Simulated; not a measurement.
C2H3NSe: results and run times by method

C2H3NSe (SMILES N#CC[SeH]) has 7 atoms, and is taken here as neutral and with spin multiplicity 1. A run at the CCSD(T)/def2-TZVPP level (183 basis functions) needed 77 s, on 2 threads of an Arm Neoverse V2.

Neighbour distances include: C–Se 1.97 Å, C–N 1.15 Å, C–C 1.44 Å, Se–H 1.47 Å. Single points, computed with an electronic-structure code. Hardware for each run: 2 threads of an Arm Neoverse V2.

Method      Basis                       Energy (hartree)  Correlation energy (hartree)  HOMO–LUMO gap (eV)  Dipole (D)  Wall time  Notes
LDA         def2-TZVPP (183 functions)  −2529.75395       –                             4.15                –           1.2 s
BLYP-D4     def2-TZVPP (183 functions)  −2534.35384       –                             4.17                –           2.0 s
B97M-V      def2-TZVPP (183 functions)  −2533.90077       –                             4.88                –           11 s
r²SCAN-D4   def2-TZVPP (183 functions)  −2534.25699       –                             4.71                4.15        4.6 s      also forces
HSE06-D4    def2-TZVPP (183 functions)  −2533.90175       –                             5.59                –           3.2 s
PBE0-D4     def2-TZVPP (183 functions)  −2533.90614       –                             6.38                –           2.9 s
r²SCAN0-D4  def2-TZVPP (183 functions)  −2534.22998       –                             6.68                –           5.5 s
PBE-QIDH    def2-TZVPP (183 functions)  −2533.56430       –                             –                   –           5.5 s      12 frozen orbitals
MP2         def2-QZVPP (350 functions)  −2532.97682       −1.11603                      –                   –           19 s       12 frozen orbitals
RPA@PBE     def2-TZVPP (183 functions)  −2532.97387       −1.21195                      –                   –           4.2 s      12 frozen orbitals
CCSD(T)     def2-TZVPP (183 functions)  −2532.64109       −0.83313                      –                   –           77 s       12 frozen orbitals

With matching settings and hardware, PBE-QIDH/def2-TZVPP took about 4.6 times as long as LDA/def2-TZVPP, RPA@PBE/def2-TZVPP about 3.4 times and CCSD(T)/def2-TZVPP about 63 times. No ratio to LDA/def2-TZVPP is drawn for r²SCAN-D4/def2-TZVPP or MP2/def2-QZVPP, since the runs differ in settings.

The CCSD(T)/def2-TZVPP run was launched with:
    dft run in.yaml --threads 2 --pin off --events-out ev --progress --plain --max-ram 4352MiB

Times are wall-clock times, each measured once on a host shared with other jobs, which makes it rough. The times of the program are those of a development build of December 2026. Unless noted, its times include a search for a lower state from other starts. Results belong to these settings; their convergence is not shown here.
